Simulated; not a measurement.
ZnAlH2OBr at 3 levels of theory: results, times and hardware

ZnAlH2OBr (SMILES [ZnH][O][AlH][Br]) has 6 atoms, and is taken here as neutral and with spin multiplicity 1. A run at the CCSD(T)/def2-SVP level (105 basis functions) took 42 s, on 1 thread of an Intel Xeon at 2.5 GHz (Skylake/Cascade Lake). Every run below took under a minute.

Neighbour distances include: Al–Br 2.28 Å, Zn–O 1.79 Å, Al–O 1.68 Å, Zn–H 1.52 Å. Single points, run with an electronic-structure code. Each one ran with 1 thread of an Intel Xeon at 2.5 GHz (Skylake/Cascade Lake).

Method   Basis                       Energy (hartree)  Correlation energy (hartree)  HOMO–LUMO gap (eV)  Dipole (D)  Wall time  Notes
PBE0     def2-TZVPD (209 functions)  −4671.83975       –                             7.40                1.78        37 s       also forces
MP2      def2-TZVPP (213 functions)  −4669.77780       −1.42797                      –                   –           26 s       20 frozen orbitals
CCSD(T)  def2-SVP (105 functions)    −4668.46649       −0.85816                      –                   –           42 s       20 frozen orbitals

No ratio to PBE0/def2-TZVPD is drawn for MP2/def2-TZVPP or CCSD(T)/def2-SVP, since the runs differ in settings.

The CCSD(T)/def2-SVP run was launched with:
    dft run input.yaml --threads 1 --pin off --max-ram 2610MiB --events-out events.jsonl --progress --plain --runs-dir runs

Times are wall-clock times, each measured once on a shared host, where other jobs can slow it. The program was a development build of December 2026, and later builds may differ in speed. Unless noted, its times include a search for a lower state from other starts. The results hold for the settings shown, and need not be converged.
